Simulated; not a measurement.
C12H16Nb: results and run times by method

C12H16Nb has 29 atoms, and is taken here with a charge of −1 and with spin multiplicity 3, which need not be its ground state. A run at the PBE0-D4/def2-TZVP level (508 basis functions) finished in 12 s, on one NVIDIA H100 GPU and 2 threads of an AMD EPYC 7R13 (Zen 3).

Neighbour distances: Nb–C 2.36 to 2.43 Å, C–C 1.43 to 1.50 Å, Nb–H 1.77 Å, C–H 1.10 to 1.11 Å. Single points, run with an electronic-structure code. Settings: def2-TZVP (508 functions); unrestricted; no search from other starts; density fitting; core potential. Each run used one NVIDIA H100 GPU and 2 threads of an AMD EPYC 7R13 (Zen 3).

Method   Energy (hartree)  Wall time  Notes
PBE-D4   −523.48435        7.0 s      started from an earlier run
PBE0-D4  −523.50011        12 s
ωB97X-V  −523.86786        14 s       started from an earlier run

No ratio to PBE-D4 is drawn for PBE0-D4 or ωB97X-V, because of different settings or a start from an earlier run. The highest filled level lies above zero in at least one run, where the extra charge is then held only by the finite basis. A busy host probably lengthened the runs of PBE-D4, PBE0-D4 and ωB97X-V.

The PBE0-D4 run was launched with:
    dft run in.yaml --threads 2 --pin off --events-out ev --progress --plain --max-ram 22528MiB --backend cuda --devices 0, --max-vram 18GiB

Times are wall-clock times, each measured once on a shared host, where other jobs can slow it. Other jobs may have used the GPU too. The program was a development build of December 2026, and later builds may differ in speed. Results belong to these settings; their convergence is not shown here.
